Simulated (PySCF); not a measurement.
C7H13F: results and run times by method

C7H13F (SMILES CCCC(C)=CCF) has 21 atoms, and is taken here as neutral and with spin multiplicity 1. An NMR calculation at the PBE0/pcSseg-1 level (201 basis functions) needed 40 s in PySCF, on 1 thread of an Arm Neoverse V2. Every run below took under five minutes.

Neighbour distances: C–F 1.37 Å, C–C 1.33 to 1.53 Å, C–H 1.08 to 1.10 Å. NMR calculation with field gradients and fields on a grid, run with PySCF 2.14.0 (with in-house routines). Settings: pcSseg-1 (201 functions); density fitting. PBE0 took 40 s on 1 thread of an Arm Neoverse V2. Result: mean C shielding 119.6 ppm, mean H shielding 29.30 ppm, HOMO–LUMO gap 7.37 eV.

Another geometry was used too. Neighbour distances: C–F 1.38 Å, C–C 1.34 to 1.53 Å, C–H 1.10 to 1.11 Å. TDDFT calculation with polarisability, computed with PySCF 2.14.0 (with in-house routines). Settings: def2-SVPD (267 functions); density fitting; continuum solvent, cyclohexane. ωB97X-D (6 singlets) took 65 s on 1 thread of an Arm Neoverse V1. Result: lowest singlet excitation 6.80 eV, HOMO–LUMO gap 10.86 eV.

Times are wall-clock times, each measured once on a host shared with other jobs, which makes it rough. Results belong to these settings; their convergence is not shown here.
